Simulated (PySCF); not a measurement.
# C7H15P at 2 levels of theory: results, times and hardware

C7H15P (SMILES CC(C)CP1CC1C) has 23 atoms, and is taken here as neutral and with spin multiplicity 1. An NMR calculation at the B3LYP/pcSseg-1 level (218 basis functions) took 41 s in PySCF, on 1 thread of an Arm Neoverse V2. Every run below took under a minute.

Neighbour distances: C–P 1.85 to 1.87 Å, C–C 1.50 to 1.53 Å, C–H 1.09 to 1.11 Å. NMR calculations, run with PySCF 2.14.0 (with in-house routines). Settings: pcSseg-1 (218 functions); density fitting. Each run used 1 thread of an Arm Neoverse V2.

| Method | Mean C shielding (ppm) | Mean H shielding (ppm) | HOMO–LUMO gap (eV) | Wall time | Notes |
| --- | --- | --- | --- | --- | --- |
| B3LYP | 151.5 | 30.45 | 7.25 | 41 s |  |
| PBE0 | 158.3 | 30.24 | 7.72 | 43 s | continuum solvent, methanol |

No cost ratio is given, since the runs differ in settings.

Each time is the wall time of a single run on a shared host, where other jobs can slow it. Results belong to these settings; their convergence is not shown here.
